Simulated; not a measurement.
# Li3Si2: results and run times by method

Li3Si2 has 5 atoms, and is taken here as neutral and with spin multiplicity 2. A run at the CCSD(T)/def2-TZVPD level (137 basis functions) took 24 s, on 4 threads of an Arm Neoverse V1, building on an earlier run. Every run below took under a minute.

Neighbour distances: Si–Si 2.26 Å, Li–Si 2.44 to 2.53 Å, Li–Li 3.06 Å. Single points, computed with an electronic-structure code. Settings: unrestricted; started from an earlier run. Hardware for each run: 4 threads of an Arm Neoverse V1.

| Method | Basis | Energy (hartree) | Correlation energy (hartree) | Dipole (D) | Wall time | Notes |
| --- | --- | --- | --- | --- | --- | --- |
| PBE-D4 | def2-TZVP (116 functions) | −601.19267 | – | – | 1.8 s | no search from other starts |
| revPBE-D4 | def2-TZVP (116 functions) | −601.43789 | – | – | 1.6 s | no search from other starts |
| r²SCAN-D4 | def2-TZVP (116 functions) | −601.47922 | – | – | 4.2 s | no search from other starts |
| HF | def2-TZVP (116 functions) | −600.18788 | – | – | 1.5 s | no search from other starts |
| B3LYP-D4 | def2-TZVP (116 functions) | −601.60139 | – | – | 2.4 s | no search from other starts |
| LC-ωPBE | def2-TZVP (116 functions) | −601.28533 | – | – | 4.6 s | no search from other starts |
| PBE0-D4 | def2-TZVP (116 functions) | −601.25052 | – | 2.70 | 3.7 s | also forces |
| MP2 | def2-TZVP (116 functions) | −600.52721 | −0.33932 | – | 1.1 s | 10 frozen orbitals; no search from other starts |
| RPA@PBE | def2-TZVP (116 functions) | −600.80296 | −0.64592 | – | 2.4 s | 10 frozen orbitals; no search from other starts |
| CCSD(T) | def2-TZVPD (137 functions) | −600.59313 | −0.40366 | – | 24 s | 10 frozen orbitals; no search from other starts |

No ratio to PBE-D4/def2-TZVP is drawn for the higher levels, because of different settings or a start from an earlier run. ⟨S²⟩ of the unrestricted determinant reaches 1.04, against 0.75 for a pure spin state. The T1 diagnostic reaches 0.050, so coupled cluster is less dependable here than usual.

The CCSD(T)/def2-TZVPD run was launched with `dft run in.yaml --threads 4 --pin off --events-out ev --progress --plain --max-ram 3916MiB`.

Times are wall-clock times, each measured once on a shared host, where other jobs can slow it. The program was a development build of December 2026, and later builds may differ in speed. Unless noted, its times include a search for a lower state from other starts. The results hold for the settings shown, and need not be converged.
